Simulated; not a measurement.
# Timings for Ni3Al2: PBE and r²SCAN

The system is a crystal of composition Ni3Al2. A run at the r²SCAN level (5 atoms, 20×20×20 k mesh) took 64 s, on 4 threads of an AMD EPYC 9R45 (Zen 5). Every run below took under five minutes.

Cell: 5 atoms, space group I4/mmm, edges of 7.313 Å, angles of 157.1°, 157.1° and 32.6°, 11.84 Å³ per atom. Single points with forces, stress, bands on a path, DOS, Bader charges, populations and fields on a grid, computed with an electronic-structure code. Settings: a 20×20×20 k mesh; no spin polarisation. Each one ran with 4 threads of an AMD EPYC 9R45 (Zen 5).
- PBE (plane waves to 420 eV with PAW): 28 s; no gap, pressure 0.0 GPa, largest force 0.001 eV/Å
- r²SCAN (plane waves to 500 eV with PAW): 64 s; no gap, pressure −5.7 GPa, largest force 0.046 eV/Å

No ratio is drawn from the two times, since the runs differ in settings.

The r²SCAN run was launched with `dft run input.yaml --threads 4 --pin off --max-ram 8192MiB --backend cpu --events-out ev --progress --plain --runs-dir out`.

Times are wall-clock times, each measured once on a shared host, where other jobs can slow it. The times of the program are those of a development build of December 2026. The results hold for the settings shown, and need not be converged.
